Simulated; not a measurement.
Timings for CaCd16Si15P32: r²SCAN and HSE06

The system is a supercell of composition CaCd16Si15P32 with a charge of −2 per cell. A run at the HSE06 level (64 atoms, 1×1×1 shifted k mesh) finished in 33 s, on one NVIDIA GB300 GPU and 8 threads of an Arm Neoverse V2. Every run below took under a minute.

Cell: 64 atoms, edges of 11.289, 11.289 and 10.501 Å, angles of 90°, 20.91 Å³ per atom. Single points with forces, populations and analysis of states, run with an electronic-structure code. Settings: a 1×1×1 shifted k mesh; no spin polarisation; symmetry off. Each one ran with one NVIDIA GB300 GPU and 8 threads of an Arm Neoverse V2.

Method  Basis        Gap (eV)  Largest force (eV/Å)  Wall time
r²SCAN  PAW, 500 eV  1.78      0.236                 6.0 s
HSE06   PAW, 420 eV  2.24      0.265                 33 s

No ratio is drawn from the two times, since the runs differ in settings.

The HSE06 run was launched with:
    dft run in.yaml --threads 8 --pin off --max-ram 118750MiB --runs-dir r --events-out ev --progress --plain --backend cuda --devices 0,

Each time is the wall time of a single run on a shared host, where other jobs can slow it. Other jobs may have used the GPU too. The times of the program are those of a development build of December 2026. Gaps lie between the cell's highest filled and lowest empty level on the k mesh. Results belong to these settings; their convergence is not shown here.
